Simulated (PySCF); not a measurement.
# C4H9ClSi: results and run times by method

C4H9ClSi (SMILES ClCC1CC[SiH2]1) has 15 atoms, and is taken here as neutral and with spin multiplicity 1. A TDDFT calculation at the PBE0/def2-SVPD level (203 basis functions) took 33 s in PySCF, on 1 thread of an Arm Neoverse V1. Every run below took under a minute.

Neighbour distances include: C–Cl 1.78 Å, Si–C 1.91 to 1.93 Å, C–C 1.51 to 1.55 Å, Si–H 1.46 to 1.47 Å. TDDFT calculations with polarisability and fields on a grid, run with PySCF 2.14.0 (with in-house routines). Settings: def2-SVPD (203 functions); density fitting.

| Method | Lowest singlet excitation (eV) | HOMO–LUMO gap (eV) | Wall time | Hardware | Notes |
| --- | --- | --- | --- | --- | --- |
| CAM-B3LYP | 6.87 | 10.07 | 33 s | 1 thread, Arm Neoverse V2 | 3 singlets and 5 triplets; Tamm–Dancoff |
| PBE0 | 6.60 | 7.86 | 33 s | 1 thread, Arm Neoverse V1 | 6 singlets and 2 triplets |

No ratio is drawn from the two times, since the runs differ in hardware and settings.

Times are wall-clock times, each measured once on a host shared with other jobs, which makes it rough. The results hold for the settings shown, and need not be converged.
